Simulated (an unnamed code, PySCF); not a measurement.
# C3H6F2O: results and run times by method

C3H6F2O (SMILES OCCC(F)F) has 12 atoms, and is taken here as neutral and with spin multiplicity 1. A run at the CCSD(T)/def2-SVP level (114 basis functions) needed 14 s in the unnamed code, on 2 threads of an Intel Xeon at 2.7 GHz.

Neighbour distances include: C–F 1.36 Å, C–O 1.41 Å, C–C 1.52 to 1.53 Å, O–H 0.96 Å. NMR calculations, run with PySCF 2.14.0 (with in-house routines). Settings: density fitting.

| Method | Basis | Mean C shielding (ppm) | Mean H shielding (ppm) | HOMO–LUMO gap (eV) |
| --- | --- | --- | --- | --- |
| B97-D | STO-3G (36 functions) | 174.9 | 31.54 | 9.40 |
| PBE0 | pcSseg-1 (132 functions) | 112.1 | 28.48 | 9.29 |

Another geometry was used too. Neighbour distances include: C–F 1.36 to 1.37 Å, C–O 1.42 Å, C–C 1.51 to 1.52 Å, O–H 0.96 Å. Single points, computed with the unnamed code. Hardware for each run: 2 threads of an Intel Xeon at 2.7 GHz.

| Method | Basis | Energy (hartree) | Correlation energy (hartree) | Wall time | Notes |
| --- | --- | --- | --- | --- | --- |
| MP2 | def2-TZVPP (270 functions) | −392.25055 | −1.24709 | 7.2 s | 6 frozen orbitals |
| CCSD(T) | def2-SVP (114 functions) | −391.56833 | −1.03843 | 14 s | 6 frozen orbitals |

No ratio is drawn from the two times, since the runs differ in settings.

Another geometry was used too. Neighbour distances include: C–F 1.36 Å, C–O 1.40 Å, C–C 1.52 to 1.53 Å, O–H 0.96 Å. Single point, run with the unnamed code. Settings: def2-SVP (114 functions); no search from other starts. r²SCAN-D4 took 1.6 s on 2 threads of an Intel Xeon at 2.7 GHz. Result: energy −392.33831 hartree.

The CCSD(T)/def2-SVP run was launched with `dft run input.yaml --threads 2 --pin off --max-ram 4350MiB --events-out events.jsonl --progress --plain --runs-dir runs`.

Each time is the wall time of a single run on a shared host, where other jobs can slow it. The times of the unnamed code are those of a development build of December 2026. Unless noted, its times include a search for a lower state from other starts. Results belong to these settings; their convergence is not shown here.
